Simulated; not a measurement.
Timings for TaTe2: PBE, RPA@PBE and more

TaTe2 has 3 atoms, and is taken here as neutral and with spin multiplicity 2. A run at the RPA@PBE/def2-TZVP level (140 basis functions) finished in 6.0 s, on 4 threads of an Arm Neoverse V2, building on an earlier run. Every run below took under a minute.

Neighbour distances: Ta–Te 2.68 Å, Te–Te 2.74 Å. Single points, computed with an electronic-structure code. Settings: def2-TZVP (140 functions); unrestricted; no search from other starts; core potential; started from an earlier run. Each one ran with 4 threads of an Arm Neoverse V2.

Method     Energy (hartree)  Correlation energy (hartree)  Dipole (D)  Wall time  Notes
PBE-D4     −593.06168        –                             –           3.0 s
r²SCAN-D4  −593.27273        –                             2.37        18 s       also forces
HF         −590.38369        –                             –           7.5 s
BHLYP-D4   −592.80021        –                             –           13 s
PBE0-D4    −593.04573        –                             –           9.5 s
ωB97X-V    −592.94066        –                             –           44 s
B2PLYP     −592.54466        –                             –           10 s       8 frozen orbitals
MP2        −591.57234        −1.18863                      –           12 s       8 frozen orbitals
RPA@PBE    −591.89901        −1.58309                      –           6.0 s      8 frozen orbitals

No ratio to PBE-D4 is drawn for the higher levels, because of different settings or a start from an earlier run. ⟨S²⟩ of the unrestricted determinant reaches 1.77, against 0.75 for a pure spin state.

The RPA@PBE run was launched with:
    dft run in.yaml --threads 4 --pin off --events-out ev --progress --plain --max-ram 3916MiB

Each time is the wall time of a single run on a shared host, where other jobs can slow it. The times of the program are those of a development build of December 2026. Results belong to these settings; their convergence is not shown here.
